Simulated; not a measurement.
# What HF and r²SCAN cost for C3H5BrFLi

C3H5BrFLi has 11 atoms, and is taken here as neutral and with spin multiplicity 1. A run at the r²SCAN-D4/def2-SVP level (122 basis functions) needed 2.5 s, on 2 threads of an Arm Neoverse V1. Every run below took under ten seconds.

Neighbour distances include: Li–Br 2.25 Å, C–F 1.43 Å, C–C 1.31 to 1.47 Å, Li–F 1.83 Å. No bond of normal length joins C3H3BrFLi, H and H, which come within 0.78 Å. Single points, run with an electronic-structure code. Each run used 2 threads of an Arm Neoverse V1.

| Method | Basis | Energy (hartree) | Wall time | Notes |
| --- | --- | --- | --- | --- |
| r²SCAN-D4 | def2-SVP (122 functions) | −2798.21200 | 2.5 s | no search from other starts |
| HF | STO-3G (48 functions) | −2765.12348 | 0.28 s |  |

No cost ratio is given, since the runs differ in settings.

The r²SCAN-D4/def2-SVP run was launched with `dft run input.yaml --threads 2 --pin off --max-ram 4350MiB --events-out events.jsonl --progress --plain --runs-dir runs`.

Each time is the wall time of a single run on a host shared with other jobs, which makes it rough. The program was a development build of December 2026, and later builds may differ in speed. Unless noted, its times include a search for a lower state from other starts. The results hold for the settings shown, and need not be converged.
